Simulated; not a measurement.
# The cost of calculations on LiSi128

The system is a supercell of composition LiSi128 with a charge of −1 per cell. A run at the HSE06 level (129 atoms, 1×1×1 shifted k mesh) finished in 2.0 min, on one NVIDIA GB200 GPU and 8 threads of an Arm Neoverse V2. Every run below took under five minutes.

Cell: 129 atoms, edges of 15.366 Å, angles of 60°, 19.89 Å³ per atom. Single points with forces, populations and analysis of states, run with an electronic-structure code. Settings: a 1×1×1 shifted k mesh; spin-polarised; symmetry off. Each one ran with one NVIDIA GB200 GPU and 8 threads of an Arm Neoverse V2.

| Method | Basis | Gap (eV) | Largest force (eV/Å) | Net moment (μB) | Wall time |
| --- | --- | --- | --- | --- | --- |
| r²SCAN | PAW, 500 eV | 0.03 | 0.043 | 1.68 | 17 s |
| HSE06 | PAW, 420 eV | – | 0.053 | – | 2.0 min |

No ratio is drawn from the two times, since the runs differ in settings. At one k point in this cell, the results of HSE06 may be off.

The HSE06 run was launched with `dft run in.yaml --threads 8 --pin off --max-ram 118750MiB --runs-dir r --events-out ev --progress --plain --backend cuda --devices 0, --max-vram 170GiB`.

Each time is the wall time of a single run on a host shared with other jobs, which makes it rough. Other jobs may have used the GPU too. The program was a development build of December 2026, and later builds may differ in speed. With spin, its times can include a search for a lower state. Gaps lie between the cell's highest filled and lowest empty level on the k mesh. Results belong to these settings; their convergence is not shown here.
